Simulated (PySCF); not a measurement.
# What mPW1PW91 and PBE0 cost for C8H9F3

C8H9F3 (SMILES C=CC1CC(=C)C1C(F)(F)F) has 20 atoms, and is taken here as neutral and with spin multiplicity 1. An NMR calculation at the PBE0/pcSseg-1 level (232 basis functions) finished in 66 s in PySCF, on 2 threads of an Intel Xeon Platinum 8259CL (Cascade Lake).

Neighbour distances: C–F 1.34 Å, C–C 1.33 to 1.56 Å, C–H 1.09 to 1.10 Å. NMR calculations, computed with PySCF 2.14.0 (with in-house routines). Settings: density fitting. Hardware for each run: 2 threads of an Intel Xeon Platinum 8259CL (Cascade Lake).

| Method | Basis | Mean C shielding (ppm) | Mean H shielding (ppm) | HOMO–LUMO gap (eV) | Wall time | Notes |
| --- | --- | --- | --- | --- | --- | --- |
| PBE0 | pcSseg-1 (232 functions) | 84.5 | 26.97 | 7.39 | 66 s | also field gradients |
| mPW1PW91 | pcSseg-2 (522 functions) | 80.6 | 26.94 | 7.25 | 4.4 min |  |

No cost ratio is given, since the runs differ in settings.

Each time is the wall time of a single run on a host shared with other jobs, which makes it rough. The results hold for the settings shown, and need not be converged.
